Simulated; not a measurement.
The cost of calculations on C3H8BCl

C3H8BCl (SMILES CBCCCl) has 13 atoms, and is taken here as neutral and with spin multiplicity 1. A run at the CCSD(T)/def2-TZVPP level (278 basis functions) took 3.0 min, on 4 threads of an Arm Neoverse V2. Every run below took under five minutes.

Neighbour distances include: C–Cl 1.79 Å, C–C 1.51 Å, B–C 1.56 Å, C–H 1.09 to 1.10 Å. Single points, run with an electronic-structure code. Hardware for each run: 4 threads of an Arm Neoverse V2.

Method        Basis                       Energy (hartree)  Correlation energy (hartree)  HOMO–LUMO gap (eV)  Dipole (D)  Wall time  Notes
LDA           def2-TZVPP (278 functions)  −601.33054        –                             4.60                –           1.2 s
revPBE-D4     def2-TZVPP (278 functions)  −604.14658        –                             4.80                –           2.1 s
B97M-V        def2-TZVPP (278 functions)  −604.14562        –                             5.53                –           9.0 s
r²SCAN-D4     def2-TZVPP (278 functions)  −604.12529        –                             5.45                2.21        4.7 s      also forces
CAM-B3LYP-D4  def2-TZVPP (278 functions)  −604.18070        –                             9.67                –           3.1 s
HSE06-D4      def2-TZVPP (278 functions)  −603.90111        –                             6.36                –           3.1 s
PBE0-D4       def2-TZVPP (278 functions)  −603.91914        –                             7.15                –           2.9 s
PBE-QIDH      def2-TZVPP (278 functions)  −603.80861        –                             –                   –           6.0 s      9 frozen orbitals
MP2           def2-QZVPP (538 functions)  −603.40554        −0.87423                      –                   –           25 s       9 frozen orbitals
RPA@PBE       def2-TZVPP (278 functions)  −603.85565        −1.39253                      –                   –           5.5 s      9 frozen orbitals
CCSD(T)       def2-TZVPP (278 functions)  −603.42345        −0.91180                      –                   –           3.0 min    9 frozen orbitals

At the same numerical settings on the same kind of machine, PBE-QIDH/def2-TZVPP took about 4.8 times as long as LDA/def2-TZVPP, RPA@PBE/def2-TZVPP about 4.4 times and CCSD(T)/def2-TZVPP about 150 times. No ratio to LDA/def2-TZVPP is drawn for r²SCAN-D4/def2-TZVPP or MP2/def2-QZVPP, since the runs differ in settings.

The CCSD(T)/def2-TZVPP run was launched with:
    dft run in.yaml --threads 4 --pin off --events-out ev --progress --plain --max-ram 10444MiB

Each time is the wall time of a single run on a shared host, where other jobs can slow it. The program was a development build of December 2026, and later builds may differ in speed. Unless noted, its times include a search for a lower state from other starts. The results hold for the settings shown, and need not be converged.
